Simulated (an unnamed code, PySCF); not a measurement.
# How long does PBE0 take for C5H5NSSe?

C5H5NSSe (SMILES C=Cc1cc(S)[se]n1) has 13 atoms, and is taken here as neutral and with spin multiplicity 1. A TDDFT calculation at the PBE0/def2-SVPD level (228 basis functions) took 49 s in PySCF, on 1 thread of an Intel Xeon Platinum 8581C (Emerald Rapids).

Neighbour distances include: N–Se 1.77 Å, C–Se 1.87 Å, C–S 1.75 Å, C–N 1.31 Å. Single points, computed with the unnamed code. Hardware for each run: 4 threads of an Arm Neoverse V2.
- r²SCAN-D4 (def2-SVP, 159 functions; no search from other starts): energy −3047.21968 hartree
- HF (STO-3G, 62 functions): energy −3010.33417 hartree

Another geometry was used too. Neighbour distances include: N–Se 1.77 Å, C–Se 1.88 Å, C–S 1.75 Å, C–N 1.32 Å. TDDFT calculation with polarisability and fields on a grid, computed with PySCF 2.14.0 (with in-house routines). Settings: def2-SVPD (228 functions); density fitting. PBE0 (6 singlets and 2 triplets) took 49 s on 1 thread of an Intel Xeon Platinum 8581C (Emerald Rapids). Result: lowest singlet excitation 4.25 eV, HOMO–LUMO gap 5.17 eV.

The r²SCAN-D4/def2-SVP run was launched with `dft run input.yaml --threads 4 --pin off --max-ram 7830MiB --events-out events.jsonl --progress --plain --runs-dir runs`.

Each time is the wall time of a single run on a shared host, where other jobs can slow it. The unnamed code was a development build of December 2026. Results belong to these settings; their convergence is not shown here.
